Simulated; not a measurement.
# SiC: results and run times by method

The system is a periodic cell of composition SiC. A run at the HSE06 level (96 atoms, 1×1×1 shifted k mesh) took 3.2 min, on 8 threads of an Arm Neoverse V1.

Cell: 96 atoms, space group P6_3mc, edges of 10.718, 10.718 and 10.129 Å, angles of 90°, 90° and 120°, 10.50 Å³ per atom. Single points with forces, run with an electronic-structure code. Settings: a 1×1×1 shifted k mesh; no spin polarisation.
- PBE (plane waves to 420 eV with PAW (an earlier set)): 8.0 s on 8 threads of an Arm Neoverse V1; gap 2.96 eV, largest force 0.022 eV/Å
- r²SCAN (plane waves to 500 eV with PAW (an earlier set); also stress): 15 s on 8 threads of an Arm Neoverse V1; gap 3.37 eV, pressure −3.4 GPa, largest force 0.024 eV/Å
- HSE06 (plane waves to 420 eV with PAW (an earlier set); also stress): 3.2 min on 8 threads of an Arm Neoverse V1; gap 3.94 eV, pressure −4.6 GPa, largest force 0.028 eV/Å
- HSE06 (plane waves to 420 eV with PAW (an earlier set); also stress): 22 s on one NVIDIA H100 GPU and 4 threads of an AMD EPYC 7R13 (Zen 3); gap 3.94 eV, pressure −4.6 GPa, largest force 0.028 eV/Å

No ratio to PBE is drawn for r²SCAN, HSE06 (CPU) or HSE06 (GPU), since the runs differ in hardware or settings. The gap is 0.98 eV wider with HSE06 (CPU) than with PBE.

The HSE06 (CPU) run was launched with `dft run input.yaml --threads 8 --pin off --max-ram 19783MiB --backend cpu --events-out ev --progress --plain --runs-dir out`.

Each time is the wall time of a single run on a host shared with other jobs, which makes it rough. Other jobs may have used the GPU too. The program was a development build of December 2026, and later builds may differ in speed. Gaps are read on the k mesh, which can miss the band edges. The results hold for the settings shown, and need not be converged.
